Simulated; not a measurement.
# Timings for C3H5F3GeO: r²SCAN, CCSD(T) and more

C3H5F3GeO (SMILES FC[C]1([GeH]([F])[F])CO1) has 13 atoms, and is taken here as neutral and with spin multiplicity 1. A run at the CCSD(T)/def2-SVP level (155 basis functions) finished in 82 s, on 4 threads of an Arm Neoverse V1. Every run below took under five minutes.

Neighbour distances include: Ge–F 1.74 Å, Ge–C 1.95 Å, C–F 1.39 Å, C–O 1.42 to 1.44 Å. Single points, run with an electronic-structure code. Each one ran with 4 threads of an Arm Neoverse V1.

| Method | Basis | Energy (hartree) | Correlation energy (hartree) | Wall time | Notes |
| --- | --- | --- | --- | --- | --- |
| MP2 | def2-TZVPP (335 functions) | −2567.02453 | −1.72620 | 13 s | 16 frozen orbitals |
| CCSD(T) | def2-SVP (155 functions) | −2565.86174 | −1.43517 | 82 s | 16 frozen orbitals |

No ratio is drawn from the two times, since the runs differ in settings.

Another geometry was used too. Neighbour distances include: Ge–F 1.73 to 1.75 Å, Ge–C 2.00 Å, C–F 1.38 Å, C–O 1.39 to 1.40 Å. Single point, computed with an electronic-structure code. Settings: def2-SVP (155 functions); no search from other starts. r²SCAN-D4 took 2.5 s on 4 threads of an Arm Neoverse V1. Result: energy −2568.22504 hartree.

The CCSD(T)/def2-SVP run was launched with `dft run input.yaml --threads 4 --pin off --max-ram 7830MiB --events-out events.jsonl --progress --plain --runs-dir runs`.

Times are wall-clock times, each measured once on a host shared with other jobs, which makes it rough. The times of the program are those of a development build of December 2026. Unless noted, its times include a search for a lower state from other starts. The results hold for the settings shown, and need not be converged.
